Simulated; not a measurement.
# CH4GaSi at 2 levels of theory: results, times and hardware

CH4GaSi has 7 atoms, and is taken here with a charge of +1 and with spin multiplicity 1. A run at the r²SCAN-D4/def2-SVP level (84 basis functions) needed 1.3 s, on 1 thread of an Intel Xeon 6975P-C (Granite Rapids). Every run below took under ten seconds.

Neighbour distances: Ga–Si 2.85 Å, Si–C 1.92 Å, Si–H 1.49 Å, C–H 1.09 to 1.10 Å. Single points, computed with an electronic-structure code. Each run used 1 thread of an Intel Xeon 6975P-C (Granite Rapids).
- r²SCAN-D4 (def2-SVP, 84 functions; no search from other starts): 1.3 s; energy −2254.11933 hartree, HOMO–LUMO gap 2.15 eV
- HF (STO-3G, 36 functions): 0.78 s; energy −2225.95304 hartree

No ratio is drawn from the two times, since the runs differ in settings.

The r²SCAN-D4/def2-SVP run was launched with `dft run input.yaml --threads 1 --pin off --max-ram 2610MiB --events-out events.jsonl --progress --plain --runs-dir runs`.

Times are wall-clock times, each measured once on a host shared with other jobs, which makes it rough. The times of the program are those of a development build of December 2026. Unless noted, its times include a search for a lower state from other starts. Results belong to these settings; their convergence is not shown here.
